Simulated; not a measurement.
# What r²SCAN and CCSD(T) cost for C5H3Cl2F

C5H3Cl2F (SMILES FCC#CC(Cl)=CCl) has 11 atoms, and is taken here as neutral and with spin multiplicity 1. A run at the CCSD(T)/def2-SVP level (135 basis functions) needed 27 s, on 4 threads of an Arm Neoverse V1. Every run below took under a minute.

Neighbour distances: C–Cl 1.72 to 1.76 Å, C–F 1.38 Å, C–C 1.22 to 1.46 Å, C–H 1.09 to 1.10 Å. Single points, computed with an electronic-structure code. Each run used 4 threads of an Arm Neoverse V1.
- MP2 (def2-TZVPP, 312 functions; 16 frozen orbitals): 10 s; energy −1210.96075 hartree, correlation energy −1.40277 hartree
- CCSD(T) (def2-SVP, 135 functions; 16 frozen orbitals): 27 s; energy −1210.08512 hartree, correlation energy −1.18527 hartree

No ratio is drawn from the two times, since the runs differ in settings.

Another geometry was used too. Neighbour distances: C–Cl 1.71 to 1.74 Å, C–F 1.38 Å, C–C 1.20 to 1.45 Å, C–H 1.08 to 1.10 Å. Single point, run with an electronic-structure code. Settings: def2-SVP (135 functions); no search from other starts. r²SCAN-D4 took 1.8 s on 4 threads of an Arm Neoverse V1. Result: energy −1211.75303 hartree.

The CCSD(T)/def2-SVP run was launched with `dft run input.yaml --threads 4 --pin off --max-ram 7830MiB --events-out events.jsonl --progress --plain --runs-dir runs`.

Times are wall-clock times, each measured once on a shared host, where other jobs can slow it. The program was a development build of December 2026, and later builds may differ in speed. Unless noted, its times include a search for a lower state from other starts. Results belong to these settings; their convergence is not shown here.
